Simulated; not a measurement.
# What BLYP and CCSD(T) cost for C2H9AlSSi

C2H9AlSSi has 14 atoms, and is taken here as neutral and with spin multiplicity 1. A run at the CCSD(T)/def2-TZVPP level (314 basis functions) took 15 min, on 4 threads of an Arm Neoverse V2.

Neighbour distances include: Si–S 2.27 Å, Al–S 2.46 Å, Al–Si 2.40 Å, C–S 1.82 Å. Single points, run with an electronic-structure code. Hardware for each run: 4 threads of an Arm Neoverse V2.

| Method | Basis | Energy (hartree) | Correlation energy (hartree) | HOMO–LUMO gap (eV) | Dipole (D) | Wall time | Notes |
| --- | --- | --- | --- | --- | --- | --- | --- |
| BLYP-D4 | def2-TZVPP (314 functions) | −1011.78854 | – | 4.18 | – | 3.0 s |  |
| revPBE-D4 | def2-TZVPP (314 functions) | −1011.65115 | – | 4.20 | – | 3.0 s |  |
| B97M-V | def2-TZVPP (314 functions) | −1011.60386 | – | 4.52 | – | 14 s |  |
| r²SCAN-D4 | def2-TZVPP (314 functions) | −1011.69792 | – | 4.61 | 2.34 | 7.0 s | also forces |
| HF | 6-31G* (100 functions) | −1009.31887 | – | – | 2.22 | 0.85 s | also forces |
| BHLYP-D4 | def2-TZVPP (314 functions) | −1011.78483 | – | 7.78 | – | 5.5 s |  |
| HSE06-D4 | def2-TZVPP (314 functions) | −1011.33470 | – | 5.24 | – | 6.0 s |  |
| PBE0-D4 | def2-TZVPP (314 functions) | −1011.36102 | – | 6.00 | – | 5.0 s |  |
| B2PLYP | def2-TZVPP (314 functions) | −1011.37413 | – | – | – | 9.0 s | 17 frozen orbitals |
| MP2 | def2-QZVPP (594 functions) | −1010.26616 | −0.80094 | – | – | 41 s | 17 frozen orbitals |
| RPA@PBE | def2-TZVPP (314 functions) | −1010.70524 | −1.33634 | – | – | 7.5 s | 17 frozen orbitals |
| CCSD(T) | def2-TZVPP (314 functions) | −1010.28666 | −0.85219 | – | – | 15 min | 17 frozen orbitals |

With matching settings and hardware, B2PLYP/def2-TZVPP took about 3.0 times as long as BLYP-D4/def2-TZVPP, RPA@PBE/def2-TZVPP about 2.5 times and CCSD(T)/def2-TZVPP about 290 times. No ratio to BLYP-D4/def2-TZVPP is drawn for r²SCAN-D4/def2-TZVPP or MP2/def2-QZVPP, since the runs differ in settings.

The CCSD(T)/def2-TZVPP run was launched with `dft run in.yaml --threads 4 --pin off --events-out ev --progress --plain --max-ram 10444MiB`.

Times are wall-clock times, each measured once on a host shared with other jobs, which makes it rough. The times of the program are those of a development build of December 2026. Unless noted, its times include a search for a lower state from other starts. The results hold for the settings shown, and need not be converged.
